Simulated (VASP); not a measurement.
# Timings for Hg3OI: PBE and PBE0

The system is a crystal of composition Hg3OI. A run at the PBE0 level (10 atoms, 2×2×2 k mesh) finished in 18 min in VASP, with 4 MPI ranks on an AMD EPYC 7R43 (Zen 3).

Cell: 10 atoms, space group P6_3/mmc, edges of 7.035, 7.035 and 6.261 Å, angles of 90°, 90° and 60°, 26.84 Å³ per atom. Single points with forces and stress, run with VASP 6.6.1. Settings: no spin polarisation.

| Method | Basis | k mesh | Gap (eV) | Pressure (GPa) | Largest force (eV/Å) | Wall time | Hardware | Notes |
| --- | --- | --- | --- | --- | --- | --- | --- | --- |
| PBE | PAW (Hg, I, O), 600 eV | 6×6×6 | none | −1.1 | 0.373 | 16 min | 1 MPI rank, Intel Xeon |  |
| PBE0 | PAW (Hg, I, O), 520 eV | 2×2×2 | none | −2.9 | 0.005 | 18 min | 4 MPI ranks, AMD EPYC 7R43 (Zen 3) | PRECFOCK = Fast |

No cost ratio is given, since the runs differ in hardware and settings. The time of PBE0 includes a first step with PBE, which took 44 s. A busy host probably lengthened the run of PBE0.

Each step of the PBE0 run was launched with `mpirun -np 4 vasp_std > vasp.out`.

Times are wall-clock times, each measured once on a host shared with other jobs, which makes it rough. The 2×2×2 mesh is coarse, and a denser one would cost more. The results hold for the settings shown, and need not be converged.
